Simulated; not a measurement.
Al49N48 at 5 levels of theory: results, times and hardware

The system is a supercell of composition Al49N48 with a charge of +1 per cell. A run at the HSE06 level (97 atoms, 1×1×1 shifted k mesh) needed 5.1 min, on 7 threads of an Arm Neoverse V2.

Cell: 97 atoms, edges of 9.341, 10.787 and 9.967 Å, angles of 90°, 10.35 Å³ per atom. Single points with forces, populations and analysis of states, computed with an electronic-structure code. Settings: a 1×1×1 shifted k mesh; no spin polarisation; symmetry off.

Method  Basis        Gap (eV)  Largest force (eV/Å)  Wall time  Hardware
LDA     PAW, 420 eV  1.94      0.125                 3.7 s      1 × NVIDIA H100 + 4 threads, AMD EPYC 7R13 (Zen 3)
PBE     PAW, 420 eV  1.99      0.076                 3.1 s      1 × NVIDIA H100 + 4 threads, AMD EPYC 7R13 (Zen 3)
r²SCAN  PAW, 500 eV  2.30      0.290                 5.8 s      1 × NVIDIA H100 + 4 threads, AMD EPYC 7R13 (Zen 3)
HSE06   PAW, 420 eV  2.91      0.354                 5.1 min    7 threads, Arm Neoverse V2
PBE0    PAW, 420 eV  3.64      0.367                 28 s       1 × NVIDIA H100 + 4 threads, AMD EPYC 7R13 (Zen 3)

No ratio to PBE is drawn for r²SCAN, HSE06 or PBE0, because of different hardware or settings or a GPU on a shared host. The gap is 0.92 eV wider with HSE06 than with PBE.

The PBE0 run was launched with:
    dft run in.yaml --threads 4 --pin off --max-ram 42750MiB --runs-dir r --events-out ev --progress --plain --backend cuda --devices 0, --max-vram 37GiB

Times are wall-clock times, each measured once on a shared host, where other jobs can slow it. Other jobs may have used the GPU too. The program was a development build of December 2026, and later builds may differ in speed. Gaps lie between the cell's highest filled and lowest empty level on the k mesh. The results hold for the settings shown, and need not be converged.
